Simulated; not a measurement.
# Timings for C3H9Sc: LDA, CCSD(T) and more

C3H9Sc (SMILES [CH3][Sc]([CH3])[CH3]) has 13 atoms, and is taken here as neutral and with spin multiplicity 1. A run at the CCSD(T)/def2-TZVPP level (283 basis functions) finished in 2.7 min, on 4 threads of an Intel Xeon Platinum 8259CL (Cascade Lake).

Neighbour distances: Sc–C 2.18 Å, C–H 1.10 Å. Single points, computed with an electronic-structure code. Hardware for each run: 4 threads of an Intel Xeon Platinum 8259CL (Cascade Lake).

| Method | Basis | Energy (hartree) | Correlation energy (hartree) | HOMO–LUMO gap (eV) | Dipole (D) | Wall time | Notes |
| --- | --- | --- | --- | --- | --- | --- | --- |
| LDA | def2-TZVPP (283 functions) | −877.34406 | – | 2.60 | – | 1.9 s |  |
| revPBE-D4 | def2-TZVPP (283 functions) | −880.34446 | – | 2.75 | – | 2.6 s |  |
| B97M-V | def2-TZVPP (283 functions) | −880.26658 | – | 3.13 | – | 10 s |  |
| r²SCAN-D4 | def2-TZVPP (283 functions) | −880.34672 | – | 3.29 | 1.81 | 5.5 s | also forces |
| HSE06-D4 | def2-TZVPP (283 functions) | −880.09939 | – | 4.15 | – | 4.2 s |  |
| PBE0-D4 | def2-TZVPP (283 functions) | −880.11637 | – | 4.93 | – | 3.6 s |  |
| ωB97X-V | def2-TZVPP (283 functions) | −880.31089 | – | 9.21 | – | 10 s |  |
| B2PLYP | def2-TZVPP (283 functions) | −880.17065 | – | – | – | 7.0 s | 8 frozen orbitals |
| MP2 | def2-QZVPP (534 functions) | −879.57108 | −0.92555 | – | – | 27 s | 8 frozen orbitals |
| RPA@PBE | def2-TZVPP (283 functions) | −879.99716 | −1.43917 | – | – | 7.0 s | 8 frozen orbitals |
| CCSD(T) | def2-TZVPP (283 functions) | −879.56694 | −0.94134 | – | – | 2.7 min | 8 frozen orbitals |

At the same numerical settings on the same kind of machine, B2PLYP/def2-TZVPP took about 3.8 times as long as LDA/def2-TZVPP, RPA@PBE/def2-TZVPP about 3.8 times and CCSD(T)/def2-TZVPP about 88 times. No ratio to LDA/def2-TZVPP is drawn for r²SCAN-D4/def2-TZVPP or MP2/def2-QZVPP, since the runs differ in settings.

The CCSD(T)/def2-TZVPP run was launched with `dft run in.yaml --threads 4 --pin off --events-out ev --progress --plain --max-ram 10444MiB`.

Each time is the wall time of a single run on a shared host, where other jobs can slow it. The times of the program are those of a development build of December 2026. Unless noted, its times include a search for a lower state from other starts. The results hold for the settings shown, and need not be converged.
